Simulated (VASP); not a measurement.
# What PBE and HSE06 cost for CmTe

The system is a crystal of composition CmTe. A run at the HSE06 level (2 atoms, 6×6×6 k mesh) needed 68 min in VASP, with 4 MPI ranks on an Intel Xeon Platinum 8488C (Sapphire Rapids).

Cell: 2 atoms, space group F-43m, edges of 4.995 Å, angles of 60°, 44.07 Å³ per atom. Single points, run with VASP 6.6.1.

| Method | Basis | k mesh | Gap (eV) | Pressure (GPa) | Net moment (μB) | Wall time | Hardware | Notes |
| --- | --- | --- | --- | --- | --- | --- | --- | --- |
| PBE+U | PAW (Cm, Te), 500 eV | 8×8×8 | 0.85 | 1.3 | – | 66 s | 1 MPI rank, Intel Xeon | U = 4 eV on Cm; no spin polarisation |
| HSE06 | PAW (Cm, Te), 400 eV | 6×6×6 | none | −0.8 | 7.99 | 68 min | 4 MPI ranks, Intel Xeon Platinum 8488C (Sapphire Rapids) | spin-polarised; also populations |

No cost ratio is given, since the runs differ in hardware and settings. The time of HSE06 includes a first step with PBE, which took 46 s.

Each step of the HSE06 run was launched with `mpirun -np 4 vasp_std > vasp.out`.

Each time is the wall time of a single run on a shared host, where other jobs can slow it. Gaps are read on the k mesh, which can miss the band edges. Some runs may not have reached the lowest state. Results belong to these settings; their convergence is not shown here.
